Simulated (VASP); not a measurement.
# DyCd at 3 levels of theory: results, times and hardware

The system is a crystal of composition DyCd. A run at the r²SCAN level (2 atoms, 9×9×9 k mesh) took 8.0 min in VASP, with 1 MPI rank on an Intel Xeon Platinum 8488C (Sapphire Rapids).

Cell: 2 atoms, space group Pm-3m, edges of 3.723 Å, angles of 90°, 25.80 Å³ per atom. Single points with populations, run with VASP 6.6.1. Settings: a 9×9×9 k mesh; spin-polarised. Hardware for each run: 1 MPI rank on an Intel Xeon Platinum 8488C (Sapphire Rapids).

| Method | Basis | Gap (eV) | Pressure (GPa) | Net moment (μB) | Wall time |
| --- | --- | --- | --- | --- | --- |
| LDA | PAW (Cd, Dy), 600 eV | none | −2.6 | 4.62 | 2.8 min |
| PBE | PAW (Cd, Dy), 600 eV | none | 3.4 | 4.70 | 4.1 min |
| r²SCAN | PAW (Cd, Dy), 800 eV | none | 1.9 | 4.96 | 8.0 min |

No ratio to PBE is drawn for r²SCAN, since the runs differ in settings. The time of r²SCAN includes a first step with PBE, which took 3.0 min. A busy host probably lengthened the run of PBE.

Each step of the r²SCAN run was launched with `mpirun -np 1 vasp_std > vasp.out`.

Times are wall-clock times, each measured once on a host shared with other jobs, which makes it rough. Some runs may not have reached the lowest state. Results belong to these settings; their convergence is not shown here.
